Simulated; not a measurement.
# Timings for CaC2: PBEsol and r²SCAN

The system is a crystal of composition CaC2. A relaxation of cell and atoms at the r²SCAN+rVV10 level (6 atoms, 6×6×4 k mesh) needed 24 s, on 2 threads of an Intel Xeon Platinum 8488C (Sapphire Rapids). Every run below took under a minute.

Starting cell: 6 atoms, space group P4_2/mnm, edges of 4.371, 4.371 and 5.264 Å, angles of 90°, 16.76 Å³ per atom. Relaxation of cell and atoms, computed with an electronic-structure code. Settings: plane waves to 500 eV with PAW; a 6×6×4 k mesh; no spin polarisation. r²SCAN+rVV10 took 24 s on 2 threads of an Intel Xeon Platinum 8488C (Sapphire Rapids). Result: relaxed volume 17.02 Å³/atom, gap 2.19 eV.

Starting cell: 6 atoms, space group P1, edges of 4.330, 4.304 and 5.374 Å, angles of 88.5°, 91.2° and 90°, 16.68 Å³ per atom. Relaxation of cell and atoms, run with an electronic-structure code. Settings: plane waves to 420 eV with PAW; a 4×4×4 k mesh; no spin polarisation. PBEsol took 44 s on 2 threads of an Intel Xeon Platinum 8488C (Sapphire Rapids). Result: relaxed volume 15.86 Å³/atom, gap 2.16 eV.

The r²SCAN+rVV10 run was launched with `dft run input.yaml --threads 2 --pin off --max-ram 2211MiB --backend cpu --events-out ev --progress --plain --runs-dir out`.

Times are wall-clock times, each measured once on a shared host, where other jobs can slow it. The times of the program are those of a development build of December 2026. Gaps are read on the k mesh, which can miss the band edges. Results belong to these settings; their convergence is not shown here.
